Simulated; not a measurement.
Zn4Se4 at 2 levels of theory: results, times and hardware

The system is an interface cell of composition Zn4Se4. A run at the HSE06 level (8 atoms, 3×4×2 k mesh) took 38 s, on 7 threads of an Arm Neoverse V2. Every run below took under a minute.

Cell: 8 atoms, edges of 7.067, 4.302 and 6.495 Å, angles of 90°. Single points with forces, populations and analysis of states, run with an electronic-structure code. Settings: a 3×4×2 k mesh; no spin polarisation. Each one ran with 7 threads of an Arm Neoverse V2.

Method  Basis        Gap (eV)  Largest force (eV/Å)  Wall time
r²SCAN  PAW, 500 eV  1.04      0.006                 4.4 s
HSE06   PAW, 420 eV  1.56      0.028                 38 s

No ratio is drawn from the two times, since the runs differ in settings.

The HSE06 run was launched with:
    dft run in.yaml --threads 7 --pin off --max-ram 13300MiB --runs-dir r --events-out ev --progress --plain

Times are wall-clock times, each measured once on a host shared with other jobs, which makes it rough. The times of the program are those of a development build of December 2026. Gaps lie between the cell's highest filled and lowest empty level on the k mesh. Results belong to these settings; their convergence is not shown here.
